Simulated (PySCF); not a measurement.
# The cost of calculations on C7H10N2S

C7H10N2S (SMILES CCc1nnc(C2CC2)s1) has 20 atoms, and is taken here as neutral and with spin multiplicity 1. An NMR calculation at the PBE0/pcSseg-1 level (227 basis functions) finished in 22 s in PySCF, on 1 thread of an AMD EPYC 9R45 (Zen 5). Every run below took under a minute.

Neighbour distances include: C–S 1.75 Å, N–N 1.35 Å, C–N 1.30 Å, C–C 1.47 to 1.53 Å. NMR calculations, computed with PySCF 2.14.0 (with in-house routines). Settings: pcSseg-1 (227 functions); density fitting. Each run used 1 thread of an AMD EPYC 9R45 (Zen 5).

| Method | Mean C shielding (ppm) | Mean H shielding (ppm) | HOMO–LUMO gap (eV) | Wall time | Notes |
| --- | --- | --- | --- | --- | --- |
| CAM-B3LYP | 117.7 | 29.75 | 8.74 | 31 s |  |
| PBE0 | 119.3 | 29.54 | 6.37 | 22 s | continuum solvent, chloroform |

No cost ratio is given, since the runs differ in settings.

Each time is the wall time of a single run on a shared host, where other jobs can slow it. Results belong to these settings; their convergence is not shown here.
